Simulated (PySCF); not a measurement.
CH3FLiNO at 2 levels of theory: results, times and hardware

CH3FLiNO has 8 atoms, and is taken here as neutral and with spin multiplicity 1. An NMR calculation at the PBE0/pcSseg-2 level (207 basis functions) took 23 s in PySCF, on 1 thread of an AMD EPYC 7R32. Every run below took under a minute.

Neighbour distances include: C–O 1.24 Å, C–N 1.32 Å, Li–F 1.67 Å, Li–O 1.88 Å. TDDFT calculation with polarisability, run with PySCF 2.14.0 (with in-house routines). Settings: def2-SVPD (122 functions); density fitting. CAM-B3LYP (6 singlets and 2 triplets) took 11 s on 1 thread of an AMD EPYC 7R32. Result: lowest singlet excitation 6.21 eV, HOMO–LUMO gap 9.90 eV.

The geometry is the same as above. NMR calculation with field gradients, computed with PySCF 2.14.0 (with in-house routines). Settings: pcSseg-2 (207 functions); density fitting. PBE0 took 23 s on 1 thread of an AMD EPYC 7R32. Result: mean C shielding 7.1 ppm, mean H shielding 21.75 ppm, HOMO–LUMO gap 8.07 eV.

Times are wall-clock times, each measured once on a shared host, where other jobs can slow it. The results hold for the settings shown, and need not be converged.
